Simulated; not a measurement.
# What r²SCAN and PBE0 cost for CHBSi

CHBSi (SMILES B#C[SiH]) has 4 atoms, and is taken here as neutral and with spin multiplicity 1. A geometry optimisation at the PBE0/def2-TZVP level (105 basis functions) took 43 s, on 1 thread of an Arm Neoverse V2. Every run below took under a minute.

Neighbour distances: Si–C 1.79 Å, B–C 1.33 Å, Si–H 1.49 Å. Single points, computed with an electronic-structure code. Each one ran with 1 thread of an Arm Neoverse V2.
- r²SCAN-D4 (def2-SVP, 51 functions; no search from other starts): 1.1 s; energy −352.57746 hartree
- HF (STO-3G, 20 functions): 0.10 s; energy −347.58944 hartree

No cost ratio is given, since the runs differ in settings.

Neighbour distances at the start: Si–C 1.79 Å, B–C 1.33 Å, Si–H 1.49 Å. Geometry optimisation, computed with an electronic-structure code. Settings: def2-TZVP (105 functions). PBE0 took 43 s on 1 thread of an Arm Neoverse V2. Result: energy −352.64936 hartree, dipole 3.63 D.

The PBE0/def2-TZVP run was launched with `dft run in.yaml --threads 1 --pin off --events-out ev --progress --plain --max-ram 2176MiB`.

Times are wall-clock times, each measured once on a host shared with other jobs, which makes it rough. The times of the program are those of a development build of December 2026. Unless noted, its times include a search for a lower state from other starts. The results hold for the settings shown, and need not be converged.
